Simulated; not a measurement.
# C2H9ClGe2 at 3 levels of theory: results, times and hardware

C2H9ClGe2 (SMILES C[CH2][GeH]([Cl])[GeH3]) has 14 atoms, and is taken here as neutral and with spin multiplicity 1. A run at the CCSD(T)/def2-SVP level (155 basis functions) took 68 s, on 2 threads of an Intel Xeon at 2.7 GHz. Every run below took under five minutes.

Neighbour distances include: Ge–Ge 2.42 Å, Ge–Cl 2.19 Å, Ge–C 1.96 Å, C–C 1.52 Å. Single points, computed with an electronic-structure code. Each run used 2 threads of an Intel Xeon at 2.7 GHz.
- MP2 (def2-TZVPP, 326 functions; 25 frozen orbitals): 19 s; energy −4692.37522 hartree, correlation energy −1.06702 hartree
- CCSD(T) (def2-SVP, 155 functions; 25 frozen orbitals): 68 s; energy −4691.50303 hartree, correlation energy −0.96852 hartree

No ratio is drawn from the two times, since the runs differ in settings.

Another geometry was used too. Neighbour distances include: Ge–Ge 2.41 Å, Ge–Cl 2.12 Å, Ge–C 2.00 Å, C–C 1.52 Å. Single point, computed with an electronic-structure code. Settings: def2-SVP (155 functions); no search from other starts. r²SCAN-D4 took 3.3 s on 2 threads of an Intel Xeon at 2.7 GHz. Result: energy −4695.06786 hartree, HOMO–LUMO gap 6.30 eV.

The CCSD(T)/def2-SVP run was launched with `dft run input.yaml --threads 2 --pin off --max-ram 5220MiB --events-out events.jsonl --progress --plain --runs-dir runs`.

Each time is the wall time of a single run on a host shared with other jobs, which makes it rough. The program was a development build of December 2026, and later builds may differ in speed. Unless noted, its times include a search for a lower state from other starts. The results hold for the settings shown, and need not be converged.
